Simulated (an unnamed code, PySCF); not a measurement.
# Timings for C4H4OS2: CCSD(T) and more

C4H4OS2 (SMILES Oc1ccc(S)s1) has 11 atoms, and is taken here as neutral and with spin multiplicity 1. A run at the CCSD(T)/def2-SVP level (126 basis functions) took 21 s in the unnamed code, on 2 threads of an Intel Xeon at 2.7 GHz.

Neighbour distances include: C–S 1.74 to 1.76 Å, C–O 1.35 Å, C–C 1.36 to 1.42 Å, S–H 1.33 Å. NMR calculations with field gradients, computed with PySCF 2.14.0 (with in-house routines). Settings: pcSseg-1 (153 functions); density fitting. Hardware for each run: 1 thread of an Arm Neoverse V2.

| Method | Mean C shielding (ppm) | Mean H shielding (ppm) | HOMO–LUMO gap (eV) | Notes |
| --- | --- | --- | --- | --- |
| PBE | 53.8 | 26.26 | 3.47 | continuum solvent, chloroform; also a triplet excitation |
| PBE0 | 55.6 | 26.72 | 5.38 | also fields on a grid |

Another geometry was used too. Neighbour distances include: C–S 1.75 to 1.76 Å, C–O 1.35 Å, C–C 1.37 to 1.43 Å, S–H 1.36 Å. Single points, computed with the unnamed code. Each one ran with 2 threads of an Intel Xeon at 2.7 GHz.

| Method | Basis | Energy (hartree) | Correlation energy (hartree) | Wall time | Notes |
| --- | --- | --- | --- | --- | --- |
| MP2 | def2-TZVPP (295 functions) | −1025.02067 | −1.21818 | 13 s | 15 frozen orbitals |
| CCSD(T) | def2-SVP (126 functions) | −1024.31140 | −1.05322 | 21 s | 15 frozen orbitals |

No cost ratio is given, since the runs differ in settings.

Neighbour distances include: C–S 1.74 to 1.76 Å, C–O 1.35 Å, C–C 1.36 to 1.42 Å, S–H 1.33 Å. Single point, computed with the unnamed code. Settings: def2-SVP (126 functions); no search from other starts. r²SCAN-D4 took 3.3 s on 2 threads of an Intel Xeon at 2.7 GHz. Result: energy −1025.81499 hartree.

The CCSD(T)/def2-SVP run was launched with `dft run input.yaml --threads 2 --pin off --max-ram 4350MiB --events-out events.jsonl --progress --plain --runs-dir runs`.

Each time is the wall time of a single run on a host shared with other jobs, which makes it rough. The unnamed code was a development build of December 2026, and later builds may differ in speed. Unless noted, its times include a search for a lower state from other starts. The results hold for the settings shown, and need not be converged.
